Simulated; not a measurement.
# How long does r²SCAN take for C5H3?

C5H3 (SMILES [C-]#C.[C-]#C[CH2+]) has 8 atoms, and is taken here with a charge of −1 and with spin multiplicity 1. A run at the r²SCAN-D4/def2-SVPD level (124 basis functions) needed 2.4 s, on 2 threads of an Arm Neoverse V2.

Neighbour distances: C–C 1.21 to 1.34 Å, C–H 1.07 to 1.08 Å. No bond of normal length joins C2H and C3H2, which come within 11.42 Å. Single points, run with an electronic-structure code. Each run used 2 threads of an Arm Neoverse V2.
- r²SCAN-D4 (def2-SVPD, 124 functions; no search from other starts): 2.4 s; energy −191.79638 hartree
- HF (STO-3G, 28 functions): 0.08 s; energy −188.20181 hartree

No ratio is drawn from the two times, since the runs differ in settings.

The r²SCAN-D4/def2-SVPD run was launched with `dft run input.yaml --threads 2 --pin off --max-ram 4350MiB --events-out events.jsonl --progress --plain --runs-dir runs`.

Times are wall-clock times, each measured once on a shared host, where other jobs can slow it. The times of the program are those of a development build of December 2026. Unless noted, its times include a search for a lower state from other starts. Results belong to these settings; their convergence is not shown here.
